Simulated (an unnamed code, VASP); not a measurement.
# What HSE06 cost for B48N48H

The system is a supercell of composition B48N48H. A run at the HSE06 level (97 atoms, 1×1×1 shifted k mesh) took 20 s in the unnamed code, on one NVIDIA GB200 GPU and 8 threads of an Arm Neoverse V2.

Cell: 97 atoms, edges of 7.623, 8.802 and 8.407 Å, angles of 90°, 5.82 Å³ per atom. Single point with forces, populations and analysis of states, computed with the unnamed code. Settings: plane waves to 420 eV with PAW; a 1×1×1 shifted k mesh; spin-polarised; symmetry off. HSE06 took 20 s on one NVIDIA GB200 GPU and 8 threads of an Arm Neoverse V2. Result: gap 3.24 eV, largest force 0.157 eV/Å, net moment 1.00 μB.

The cell is the same as above. Single point with forces, stress and populations, run with VASP 6.6.1. Settings: plane waves to 520 eV with PAW (B, H, N); a 1×1×1 shifted k mesh; spin-polarised; symmetry off; PBEsol with 1 MPI rank on an Intel Xeon 6975P-C (Granite Rapids). Result: gap 1.46 eV, pressure 2.3 GPa, largest force 0.018 eV/Å, net moment 1.00 μB.

The HSE06 run was launched with `dft run in.yaml --threads 8 --pin off --max-ram 118750MiB --runs-dir r --events-out ev --progress --plain --backend cuda --devices 0, --max-vram 170GiB`.

Each time is the wall time of a single run on a host shared with other jobs, which makes it rough. Other jobs may have used the GPU too. The times of the unnamed code are those of a development build of December 2026. With spin, its times can include a search for a lower state. Gaps lie between the cell's highest filled and lowest empty level on the k mesh. The 1×1×1 mesh is coarse, and a denser one would cost more. The results hold for the settings shown, and need not be converged.
